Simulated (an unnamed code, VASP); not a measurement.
The cost of calculations on K2Au3

The system is a crystal of composition K2Au3.

Starting cell: 5 atoms, space group Immm, edges of 6.217 Å, angles of 133.8°, 127° and 72.9°, 27.04 Å³ per atom. Relaxations of cell and atoms, computed with the unnamed code. Settings: no spin polarisation.

Method  Basis                         k mesh    Relaxed volume (Å³/atom)  Gap (eV)  Wall time  Hardware
LDA     PAW (an earlier set), 420 eV  6×6×6     24.98                     none      33 s       2 threads, Intel Xeon Platinum 8488C (Sapphire Rapids)
PBE     PAW (an earlier set), 420 eV  6×6×6     28.23                     none      29 s       2 threads, Intel Xeon Platinum 8488C (Sapphire Rapids)
PBE     PAW, 420 eV                   10×10×10  28.27                     none      5.9 min    1 thread, Arm Neoverse V1

No ratio to PBE (6×6×6 mesh) is drawn for LDA or PBE (10×10×10 mesh), because of different hardware or settings or possibly different numbers of steps.

Another cell: 5 atoms, space group Immm, edges of 5.608, 4.930 and 6.287 Å, angles of 66.9°, 63.5° and 90°, 27.96 Å³ per atom. Single point with forces and stress, computed with VASP 6.6.1. Settings: plane waves to 400 eV with PAW (Au, K_sv); a 2×3×2 k mesh; no spin polarisation; symmetry off. HSE06 result: no gap, pressure −0.5 GPa, largest force 0.259 eV/Å.

Each step of the HSE06 run was launched with:
    mpirun -np 1 vasp_std > vasp.out

Times are wall-clock times, each measured once on a host shared with other jobs, which makes it rough. The unnamed code was a development build of December 2026, and later builds may differ in speed. The 2×3×2 mesh is coarse, and a denser one would cost more. The results hold for the settings shown, and need not be converged.
